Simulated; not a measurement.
What HF and r²SCAN cost for CH4NO

CH4NO (SMILES N[CH-][O-].[H+]) has 7 atoms, and is taken here with a charge of −1 and with spin multiplicity 1. A run at the r²SCAN-D4/def2-SVPD level (95 basis functions) took 3.9 s, on 1 thread of an AMD EPYC (Zen 3). Every run below took under ten seconds.

Neighbour distances: C–O 1.23 Å, C–N 1.32 Å, N–H 1.01 to 1.11 Å, C–H 1.11 Å. No bond of normal length joins CH3NO and H, which come within 1.35 Å. Single points, computed with an electronic-structure code. Each run used 1 thread of an AMD EPYC (Zen 3).

Method     Basis                     Energy (hartree)  Wall time  Notes
r²SCAN-D4  def2-SVPD (95 functions)  −170.25006        3.9 s      no search from other starts
HF         STO-3G (19 functions)     −166.96193        0.41 s

No ratio is drawn from the two times, since the runs differ in settings.

The r²SCAN-D4/def2-SVPD run was launched with:
    dft run input.yaml --threads 1 --pin off --max-ram 2610MiB --events-out events.jsonl --progress --plain --runs-dir runs

Times are wall-clock times, each measured once on a host shared with other jobs, which makes it rough. The times of the program are those of a development build of December 2026. Unless noted, its times include a search for a lower state from other starts. Results belong to these settings; their convergence is not shown here.
